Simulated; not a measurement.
# Timings for C2H7B2N: PBE, CCSD(T) and more

C2H7B2N (SMILES BC=C(B)N) has 12 atoms, and is taken here as neutral and with spin multiplicity 1. A run at the CCSD(T)/def2-TZVPP level (253 basis functions) took 2.1 min, on 4 threads of an Arm Neoverse V1. Every run below took under five minutes.

Neighbour distances include: C–N 1.34 Å, C–C 1.38 Å, B–C 1.51 to 1.55 Å, N–H 1.00 to 1.01 Å. Single points, computed with an electronic-structure code. Each one ran with 4 threads of an Arm Neoverse V1.

| Method | Basis | Energy (hartree) | Correlation energy (hartree) | HOMO–LUMO gap (eV) | Dipole (D) | Wall time | Notes |
| --- | --- | --- | --- | --- | --- | --- | --- |
| PBE-D4 | def2-TZVPP (253 functions) | −184.63272 | – | 2.31 | 2.86 | 2.5 s | also forces |
| r²SCAN-D4 | def2-TZVPP (253 functions) | −184.77540 | – | 2.68 | 2.86 | 4.6 s | also forces |
| B3LYP-D4 | def2-TZVPP (253 functions) | −184.92542 | – | 3.76 | 2.79 | 4.0 s | also forces |
| PBE0-D4 | def2-TZVPP (253 functions) | −184.65920 | – | 4.13 | – | 2.5 s |  |
| ωB97X-V | def2-TZVPP (253 functions) | −184.83642 | – | 8.35 | – | 6.5 s |  |
| B2PLYP | def2-TZVPP (253 functions) | −184.71968 | – | – | – | 5.5 s | 5 frozen orbitals |
| MP2 | def2-QZVPP (495 functions) | −184.44125 | −0.78166 | – | – | 27 s | 5 frozen orbitals |
| CCSD(T) | def2-TZVPP (253 functions) | −184.46325 | −0.81235 | – | – | 2.1 min | 5 frozen orbitals |

At the same numerical settings on the same kind of machine, r²SCAN-D4/def2-TZVPP took about 1.9 times as long as PBE-D4/def2-TZVPP, and B3LYP-D4/def2-TZVPP about 1.6 times. No ratio to PBE-D4/def2-TZVPP is drawn for the other higher levels, since the runs differ in settings.

The CCSD(T)/def2-TZVPP run was launched with `dft run in.yaml --threads 4 --pin off --events-out ev --progress --plain --max-ram 10444MiB`.

Times are wall-clock times, each measured once on a shared host, where other jobs can slow it. The times of the program are those of a development build of December 2026. Unless noted, its times include a search for a lower state from other starts. The results hold for the settings shown, and need not be converged.
